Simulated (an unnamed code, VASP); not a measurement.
# Sr3SbP at 6 levels of theory: results, times and hardware

The system is a crystal of composition Sr3SbP. A run at the HSE06 level (5 atoms, 4×4×4 k mesh) took 72 s in the unnamed code, on 4 threads of an Arm Neoverse V1.

Cell: 5 atoms, space group Pm-3m, edges of 5.725 Å, angles of 90°, 37.53 Å³ per atom. Single points with forces, stress and bands on a path, computed with the unnamed code. Settings: a 4×4×4 k mesh; no spin polarisation. Each run used 4 threads of an Arm Neoverse V1.

| Method | Basis | Gap (eV) | Pressure (GPa) | Wall time | Notes |
| --- | --- | --- | --- | --- | --- |
| LDA | PAW, 420 eV | 0.18 | −2.2 | 1.9 s | also fields on a grid |
| PBE | PAW, 420 eV | 0.35 | 0.1 | 3.6 s | also fields on a grid |
| r²SCAN | PAW, 500 eV | 0.90 | 0.0 | 3.9 s |  |
| HSE06 | PAW, 420 eV | 0.91 | −0.1 | 72 s | also fields on a grid |
| PBE0 | PAW, 420 eV | 1.45 | −0.2 | 71 s | also fields on a grid |

At the same numerical settings on the same kind of machine, PBE0 took about 38 times as long as LDA. No ratio to LDA is drawn for r²SCAN, since the runs differ in settings. The gap is 0.56 eV wider with HSE06 than with PBE.

The cell is the same as above. Single points with fields on a grid, computed with VASP 6.6.1. Settings: a 4×4×4 k mesh; no spin polarisation.

| Method | Basis | Gap (eV) | Pressure (GPa) |
| --- | --- | --- | --- |
| PBE | PAW (P, Sb, Sr_sv), 500 eV | 0.34 | 0.2 |
| r²SCAN | PAW (P, Sb, Sr_sv), 550 eV | 0.89 | 0.1 |
| HSE06 | PAW (P, Sb, Sr_sv), 400 eV | 0.91 | −0.2 |

Starting cell: 5 atoms, space group Pm-3m, edges of 5.734 Å, angles of 90°, 37.71 Å³ per atom. Relaxations of cell and atoms, computed with the unnamed code. Settings: a 4×4×4 k mesh; no spin polarisation. Each run used 4 threads of an Arm Neoverse V1.

| Method | Basis | Relaxed volume (Å³/atom) | Gap (eV) | Wall time |
| --- | --- | --- | --- | --- |
| PBEsol | PAW, 420 eV | 36.23 | 0.35 | 3.9 s |
| r²SCAN | PAW, 500 eV | 37.53 | 0.90 | 8.0 s |

No cost ratio is given, since the runs differ in settings.

The HSE06 (unnamed code) run was launched with `dft run input.yaml --threads 4 --pin off --max-ram 5529MiB --backend cpu --events-out ev --progress --plain --runs-dir out`.

Times are wall-clock times, each measured once on a host shared with other jobs, which makes it rough. The unnamed code was a development build of December 2026, and later builds may differ in speed. Gaps are read on the k mesh, which can miss the band edges. Results belong to these settings; their convergence is not shown here.
